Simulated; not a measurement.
# CH3BF2 at 8 levels of theory: results, times and hardware

CH3BF2 has 7 atoms, and is taken here with a charge of +1 and with spin multiplicity 2. A run at the CCSD(T)/def2-TZVPP level (166 basis functions) needed 3.7 min, on 2 threads of an Arm Neoverse V1. Every run below took under five minutes.

Neighbour distances: C–F 1.36 Å, B–C 1.58 Å, C–H 1.11 Å, B–H 1.19 Å. Single points, computed with an electronic-structure code. Settings: unrestricted. Hardware for each run: 2 threads of an Arm Neoverse V1.

| Method | Basis | Energy (hartree) | Correlation energy (hartree) | Wall time | Notes |
| --- | --- | --- | --- | --- | --- |
| PBE-D4 | def2-TZVPP (166 functions) | −263.81902 | – | 4.4 s |  |
| r²SCAN-D4 | def2-TZVPP (166 functions) | −263.97149 | – | 12 s |  |
| B3LYP-D4 | def2-TZVPP (166 functions) | −264.09938 | – | 6.0 s |  |
| PBE0-D4 | def2-TZVPP (166 functions) | −263.81220 | – | 5.5 s |  |
| ωB97M-V | def2-TZVPP (166 functions) | −263.99778 | – | 17 s |  |
| B2PLYP | def2-TZVPP (166 functions) | −263.91461 | – | 11 s | 4 frozen orbitals |
| MP2 | def2-QZVPP (318 functions) | −263.64286 | −0.81276 | 69 s | 4 frozen orbitals |
| CCSD(T) | def2-TZVPP (166 functions) | −263.61899 | −0.80064 | 3.7 min | 4 frozen orbitals |

No ratio to PBE-D4/def2-TZVPP is drawn for the higher levels, because of different settings or searches for a lower state.

The CCSD(T)/def2-TZVPP run was launched with `dft run in.yaml --threads 2 --pin off --events-out ev --progress --plain --max-ram 4352MiB`.

Each time is the wall time of a single run on a host shared with other jobs, which makes it rough. The times of the program are those of a development build of December 2026. Unless noted, its times include a search for a lower state from other starts. The results hold for the settings shown, and need not be converged.
